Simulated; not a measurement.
# CH3B2O at 6 levels of theory: results, times and hardware

CH3B2O has 7 atoms, and is taken here as neutral and with spin multiplicity 2. A run at the CCSD(T)/def2-TZVPP level (166 basis functions) needed 76 s, on 2 threads of an Arm Neoverse V2.

Neighbour distances include: B–O 1.34 Å, B–C 1.41 to 1.45 Å, B–B 1.76 Å, O–H 0.96 Å. Single points, run with an electronic-structure code. Settings: def2-TZVPP (166 functions); unrestricted. Each run used 2 threads of an Arm Neoverse V2.

| Method | Energy (hartree) | Correlation energy (hartree) | Wall time | Notes |
| --- | --- | --- | --- | --- |
| PBE-D4 | −164.64701 | – | 2.2 s |  |
| r²SCAN-D4 | −164.76732 | – | 4.3 s |  |
| B3LYP-D4 | −164.87441 | – | 2.7 s |  |
| PBE0-D4 | −164.66053 | – | 2.5 s |  |
| ωB97M-V | −164.79003 | – | 8.0 s |  |
| CCSD(T) | −164.49592 | −0.62030 | 76 s | 4 frozen orbitals |

No ratio to PBE-D4 is drawn for the higher levels, because of different settings or searches for a lower state.

The CCSD(T) run was launched with `dft run in.yaml --threads 2 --pin off --events-out ev --progress --plain --max-ram 4352MiB`.

Times are wall-clock times, each measured once on a shared host, where other jobs can slow it. The program was a development build of December 2026, and later builds may differ in speed. Unless noted, its times include a search for a lower state from other starts. The results hold for the settings shown, and need not be converged.
